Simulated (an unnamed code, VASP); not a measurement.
# BaS at 12 levels of theory: results, times and hardware

The system is a crystal of composition BaS. A run at the G₀W₀+BSE@LDA level (2 atoms, 5×5×5 k mesh) needed 12 min in VASP, with 1 MPI rank on an Intel Xeon 6975P-C (Granite Rapids).

Cell: 2 atoms, space group Fm-3m, edges of 4.517 Å, angles of 60°, 32.58 Å³ per atom. Single points, run with VASP 6.6.1. Settings: no spin polarisation.

| Method | Basis | k mesh | Gap (eV) | Lowest direct exciton (eV) | Pressure (GPa) | Correlation energy (eV/atom) | Wall time | Hardware | Notes |
| --- | --- | --- | --- | --- | --- | --- | --- | --- | --- |
| PBE | PAW (Ba_sv, S), 520 eV | 7×7×7 | 2.17 | – | 1.4 | – | 43 s | 1 MPI rank, Intel Xeon Platinum 8259CL (Cascade Lake) |  |
| PBEsol | PAW (Ba_sv, S), 520 eV | 7×7×7 | 2.04 | – | −0.5 | – | 8.7 s | 1 MPI rank, Intel Xeon 6975P-C (Granite Rapids) |  |
| r²SCAN | PAW (Ba_sv, S), 520 eV | 7×7×7 | 2.53 | – | 1.4 | – | 37 s | 1 MPI rank, Intel Xeon 6975P-C (Granite Rapids) |  |
| HF | PAW (Ba_sv, S), 400 eV | 4×4×4 | 9.10 | – | 5.6 | – | 4.0 min | 1 MPI rank, Intel Xeon Platinum 8488C (Sapphire Rapids) |  |
| B3LYP | PAW (Ba_sv, S), 520 eV | 4×4×4 | 3.50 | – | 2.9 | – | 42 min | 1 MPI rank, AMD EPYC 7R13 (Zen 3) | also fields on a grid |
| HSE06 | PAW (Ba_sv, S), 520 eV | 4×4×4 | 3.02 | – | 1.0 | – | 4.8 min | 1 MPI rank, Intel Xeon 6975P-C (Granite Rapids) |  |
| HSE06 | PAW (Ba_sv, S), 520 eV | 6×6×6 | 3.04 | – | 1.0 | – | 12 min | 4 MPI ranks, Intel Xeon 6975P-C (Granite Rapids) | PRECFOCK = Fast; also bands on a path |
| PBE0 | PAW (Ba_sv, S), 520 eV | 6×6×6 | 3.71 | – | 1.0 | – | 12 min | 4 MPI ranks, Intel Xeon 6975P-C (Granite Rapids) | PRECFOCK = Fast; also bands on a path |
| RPA@PBE | PAW (Ba_sv_GW, S_GW), 400 eV | 3×3×3 | – | – | – | −11.513 | 17 min | 1 MPI rank, Intel Xeon Platinum 8559C (Emerald Rapids) | response to 250 eV, extrapolated; PRECFOCK = Fast |
| G₀W₀@HSE06 | PAW (Ba_sv_GW, S_GW), 300 eV | 4×4×4 | 3.89 | – | – | – | 3.4 min | 4 MPI ranks, AMD EPYC 9R45 (Zen 5) | 224 bands; screening to 130 eV; PRECFOCK = Fast |
| G₀W₀@PBE | PAW (Ba_sv_GW, S_GW), 450 eV | 4×4×4 | 3.54 | – | – | – | 21 min | 1 MPI rank, Intel Xeon Platinum 8175M (Skylake) | 458 bands; screening to 210 eV; PRECFOCK = Fast |
| G₀W₀@PBE0 | PAW (Ba_sv_GW, S_GW), 300 eV | 4×4×4 | 4.14 | – | – | – | 3.0 min | 4 MPI ranks, AMD EPYC 9R45 (Zen 5) | 224 bands; screening to 130 eV; PRECFOCK = Fast |
| G₀W₀+BSE@LDA | PAW (Ba_sv_GW, S_GW), 500 eV | 5×5×5 | 3.50 | 3.15 | – | – | 12 min | 1 MPI rank, Intel Xeon 6975P-C (Granite Rapids) | 202 bands; screening to 120 eV; BSE over 3 filled and 6 empty bands; PRECFOCK = Fast in GW |

No ratio to PBE is drawn for the higher levels, since the runs differ in hardware or settings. The gap is 0.36 eV wider with r²SCAN than with PBE. The 3.89 eV of G₀W₀@HSE06 is a quasiparticle gap; its starting point has 3.14 eV. The exciton of G₀W₀+BSE@LDA is to be compared with that run's direct quasiparticle gap of 3.65 eV. The times of r²SCAN, HF, B3LYP, HSE06 (4×4×4 mesh), HSE06 (6×6×6 mesh) and PBE0 include a first step with PBE, which took 7.8 s, 4.9 s, 20 s, 4.6 s, 4.9 s and 3.7 s. Of the 12 min for G₀W₀+BSE@LDA, the GW step itself took 9.6 min and the BSE step took 81 s. A busy host probably lengthened the runs of HF, B3LYP and G₀W₀+BSE@LDA.

The starting cell is the same as above. Relaxations of cell and atoms, computed with the unnamed code. Settings: no spin polarisation.

| Method | Basis | k mesh | Relaxed volume (Å³/atom) | Gap (eV) | Hardware | Notes |
| --- | --- | --- | --- | --- | --- | --- |
| PBE | PAW, 420 eV | 7×7×7 | 33.21 | 2.29 | 2 threads, Intel Xeon 6975P-C (Granite Rapids) | also fields on a grid |
| r²SCAN | PAW, 500 eV | 6×6×6 | 33.16 | 2.58 | 1 thread, Arm Neoverse V1 |  |
| HF | PAW, 420 eV | 4×4×4 | 36.33 | 9.18 | 2 threads, Intel Xeon Platinum 8488C (Sapphire Rapids) |  |
| B3LYP | PAW, 420 eV | 4×4×4 | 34.29 | 3.64 | 2 threads, Intel Xeon Platinum 8488C (Sapphire Rapids) |  |

No ratio to PBE is drawn for r²SCAN or B3LYP, since the runs differ in hardware and settings.

Another cell: 2 atoms, space group Fm-3m, edges of 4.542 Å, angles of 60°, 33.13 Å³ per atom. Single points, run with the unnamed code. Settings: no spin polarisation.

| Method | Basis | k mesh | Gap (eV) | Pressure (GPa) | Correlation energy (eV/atom) | Hardware | Notes |
| --- | --- | --- | --- | --- | --- | --- | --- |
| PBE | PAW, 420 eV | 6×6×6 | 2.23 | 0.1 | – | 4 threads, Arm Neoverse V1 | also forces and stress |
| HSE06 | PAW, 420 eV | 4×4×4 | 3.14 | −0.3 | – | 1 × NVIDIA H100 + 2 threads, AMD EPYC 7R13 (Zen 3) | also forces, stress and bands on a path |
| RPA@PBE | norm-conserving potentials, 770 eV | 4×4×4 | – | – | −12.411 | 1 × NVIDIA H100 + 2 threads, AMD EPYC 7R13 (Zen 3) | response to 385 eV, extrapolated; also fields on a grid |
| G₀W₀@PBE | PAW, 420 eV | 6×6×6 | 3.58 | – | – | 1 × NVIDIA H100 + 2 threads, AMD EPYC 7R13 (Zen 3) | 902 empty bands; screening to 300 eV; contour deformation |

No ratio to PBE is drawn for HSE06, RPA@PBE or G₀W₀@PBE, since the runs differ in hardware and settings. The 3.58 eV of G₀W₀@PBE is a quasiparticle gap; its starting point has 2.23 eV.

Each step of the G₀W₀+BSE@LDA run was launched with `mpirun -np 1 vasp_std > vasp.out`.

Times are wall-clock times, each measured once on a shared host, where other jobs can slow it. The unnamed code was a development build of December 2026. Gaps are read on the k mesh, which can miss the band edges. Results belong to these settings; their convergence is not shown here.
